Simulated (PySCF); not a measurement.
# The cost of calculations on C3H8GeNO

C3H8GeNO (SMILES [CH3][GeH-][NH]C(C)=O) has 14 atoms, and is taken here with a charge of −1 and with spin multiplicity 1. An NMR calculation at the PBE0/pcSseg-1 level (166 basis functions) finished in 32 s in PySCF, on 1 thread of an AMD EPYC. Every run below took under a minute.

Neighbour distances include: Ge–N 2.00 Å, Ge–C 2.08 Å, C–O 1.23 Å, C–N 1.31 Å. NMR calculations, run with PySCF 2.14.0 (with in-house routines). Settings: pcSseg-1 (166 functions); density fitting. Each run used 1 thread of an AMD EPYC.

| Method | Mean C shielding (ppm) | Mean H shielding (ppm) | HOMO–LUMO gap (eV) | Wall time |
| --- | --- | --- | --- | --- |
| OPBE | 124.0 | 29.85 | 3.81 | 47 s |
| PBE0 | 118.6 | 29.95 | 5.40 | 32 s |

With matching settings and hardware, PBE0 took about 0.68 times as long as OPBE. A ratio under one can come from fewer iterations or a quieter host.

Times are wall-clock times, each measured once on a host shared with other jobs, which makes it rough. Results belong to these settings; their convergence is not shown here.
